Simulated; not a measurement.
# What PBEsol and r²SCAN cost for Na3AlF6

The system is a periodic cell of composition Na3AlF6. A relaxation of cell and atoms at the r²SCAN+rVV10 level (10 atoms, 6×6×4 k mesh) finished in 72 s, on 4 threads of an Arm Neoverse V1.

Starting cell: 10 atoms, edges of 5.574, 5.574 and 5.782 Å, angles of 90.2°, 90.2° and 120°, 15.56 Å³ per atom. Relaxation of cell and atoms, run with an electronic-structure code. Settings: plane waves to 500 eV with PAW; a 6×6×4 k mesh; no spin polarisation. r²SCAN+rVV10 took 72 s on 4 threads of an Arm Neoverse V1. Result: relaxed volume 14.93 Å³/atom, gap 7.43 eV.

Starting cell: 10 atoms, space group C2, edges of 5.227, 5.227 and 5.228 Å, angles of 99.7°, 99.7° and 119.8°, 11.67 Å³ per atom. Relaxation of cell and atoms, run with an electronic-structure code. Settings: plane waves to 420 eV with PAW; a 6×6×4 k mesh; no spin polarisation. PBEsol took 5.0 min on 4 threads of an Arm Neoverse V1. Result: relaxed volume 15.56 Å³/atom, gap 6.57 eV.

The r²SCAN+rVV10 run was launched with `dft run input.yaml --threads 4 --pin off --max-ram 4608MiB --backend cpu --events-out ev --progress --plain --runs-dir out`.

Each time is the wall time of a single run on a shared host, where other jobs can slow it. The program was a development build of December 2026, and later builds may differ in speed. Gaps are read on the k mesh, which can miss the band edges. Results belong to these settings; their convergence is not shown here.
